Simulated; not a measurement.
# How long does PBE0 take for C4H8B2F2?

C4H8B2F2 (SMILES FB(F)C1BCCC1) has 16 atoms, and is taken here as neutral and with spin multiplicity 3, which need not be its ground state. A run at the PBE0/def2-SVPD level (230 basis functions) needed 28 s, on 4 threads of an Arm Neoverse V1.

Neighbour distances include: B–F 1.33 Å, C–C 1.54 to 1.55 Å, B–C 1.56 to 1.58 Å, C–H 1.10 to 1.11 Å. Single point, computed with an electronic-structure code. Settings: def2-SVPD (230 functions); unrestricted. PBE0 took 28 s on 4 threads of an Arm Neoverse V1. Result: energy −405.84401 hartree.

Another geometry was used too. Neighbour distances include: B–F 1.32 Å, C–C 1.53 to 1.55 Å, B–C 1.57 to 1.59 Å, C–H 1.09 Å. Single point, run with an electronic-structure code. Settings: def2-SVP (152 functions); unrestricted; no search from other starts. r²SCAN-D4 took 5.7 s on 4 threads of an Arm Neoverse V1. Result: energy −406.06307 hartree.

The PBE0/def2-SVPD run was launched with `dft run input.yaml --threads 4 --pin off --max-ram 7830MiB --events-out events.jsonl --progress --plain --runs-dir runs`.

Each time is the wall time of a single run on a shared host, where other jobs can slow it. The program was a development build of December 2026, and later builds may differ in speed. Unless noted, its times include a search for a lower state from other starts. Results belong to these settings; their convergence is not shown here.
